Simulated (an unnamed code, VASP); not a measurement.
# TaCo2Ga at 2 levels of theory: results, times and hardware

The system is a crystal of composition TaCo2Ga. A relaxation of cell and atoms at the r²SCAN level (4 atoms, 14×14×14 k mesh) finished in 5.7 min in the unnamed code, on 1 thread of an Arm Neoverse V1.

Starting cell: 4 atoms, space group Fm-3m, edges of 4.212 Å, angles of 60°, 13.21 Å³ per atom. Relaxation of cell and atoms, computed with the unnamed code. Further output: populations. Settings: plane waves to 500 eV with PAW; a 14×14×14 k mesh; spin-polarised. r²SCAN took 5.7 min on 1 thread of an Arm Neoverse V1. Result: relaxed volume 12.92 Å³/atom, no gap, net moment 2.00 μB.

The cell is the same as at the start above. Single point with populations, computed with VASP 6.6.1. Settings: plane waves to 600 eV with PAW (Co, Ga_d, Ta_pv); a 6×6×6 k mesh; spin-polarised; PBE, with 1 MPI rank on an Intel Xeon Platinum 8488C (Sapphire Rapids). Result: no gap, pressure −0.1 GPa, net moment 2.00 μB.

The r²SCAN run was launched with `dft run input.yaml --threads 1 --pin off --max-ram 2560MiB --backend cpu --events-out ev --progress --plain --runs-dir out`.

Each time is the wall time of a single run on a shared host, where other jobs can slow it. The unnamed code was a development build of December 2026, and later builds may differ in speed. With spin, its times can include a search for a lower state. Some runs may not have reached the lowest state. Results belong to these settings; their convergence is not shown here.
